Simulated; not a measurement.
How long does CCSD(T) take for TaO2Cl2?

TaO2Cl2 has 5 atoms, and is taken here as neutral and with spin multiplicity 2. A run at the CCSD(T)/def2-SVPD level (135 basis functions) finished in 1.8 min, on 4 threads of an Arm Neoverse V2, building on an earlier run. Every run below took under five minutes.

Neighbour distances: Ta–Cl 2.41 Å, Ta–O 1.77 Å. Single points, run with an electronic-structure code. Settings: unrestricted; no search from other starts; core potential; started from an earlier run. Each run used 4 threads of an Arm Neoverse V2.

Method     Basis                       Energy (hartree)  Correlation energy (hartree)  Wall time  Notes
PBE-D4     def2-TZVPD (215 functions)  −1127.67461       –                             6.0 s
r²SCAN-D4  def2-TZVPD (215 functions)  −1128.05845       –                             12 s
PBE0-D4    def2-TZVPD (215 functions)  −1127.67138       –                             9.0 s
CCSD(T)    def2-SVPD (135 functions)   −1125.88709       −1.00183                      1.8 min    12 frozen orbitals

No ratio to PBE-D4/def2-TZVPD is drawn for r²SCAN-D4/def2-TZVPD, PBE0-D4/def2-TZVPD or CCSD(T)/def2-SVPD, because of different settings or a start from an earlier run. ⟨S²⟩ of the unrestricted determinant reaches 1.07, against 0.75 for a pure spin state.

The CCSD(T)/def2-SVPD run was launched with:
    dft run in.yaml --threads 4 --pin off --events-out ev --progress --plain --max-ram 3916MiB

Times are wall-clock times, each measured once on a host shared with other jobs, which makes it rough. The program was a development build of December 2026, and later builds may differ in speed. The results hold for the settings shown, and need not be converged.
